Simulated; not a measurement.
# The cost of calculations on Lu3Zn3Si

The system is a crystal of composition Lu3Zn3Si. A run at the r²SCAN level (7 atoms, 8×8×4 k mesh) needed 69 s, on 1 thread of an Intel Xeon Platinum 8488C (Sapphire Rapids). Every run below took under five minutes.

Cell: 7 atoms, space group P4/mmm, edges of 3.752, 3.752 and 11.000 Å, angles of 90°, 22.12 Å³ per atom. Single points with forces and stress, computed with an electronic-structure code. Settings: an 8×8×4 k mesh; no spin polarisation. Each one ran with 1 thread of an Intel Xeon Platinum 8488C (Sapphire Rapids).

| Method | Basis | Gap (eV) | Pressure (GPa) | Largest force (eV/Å) | Wall time | Notes |
| --- | --- | --- | --- | --- | --- | --- |
| PBE | PAW, 420 eV | none | 0.0 | 0.001 | 2.5 min | also bands on a path, DOS, Bader charges, populations and fields on a grid |
| r²SCAN | PAW, 500 eV | none | −1.5 | 0.079 | 69 s |  |

No cost ratio is given, since the runs differ in settings.

The r²SCAN run was launched with `dft run input.yaml --threads 1 --pin off --max-ram 2560MiB --backend cpu --events-out ev --progress --plain --runs-dir out`.

Each time is the wall time of a single run on a host shared with other jobs, which makes it rough. The times of the program are those of a development build of December 2026. The results hold for the settings shown, and need not be converged.
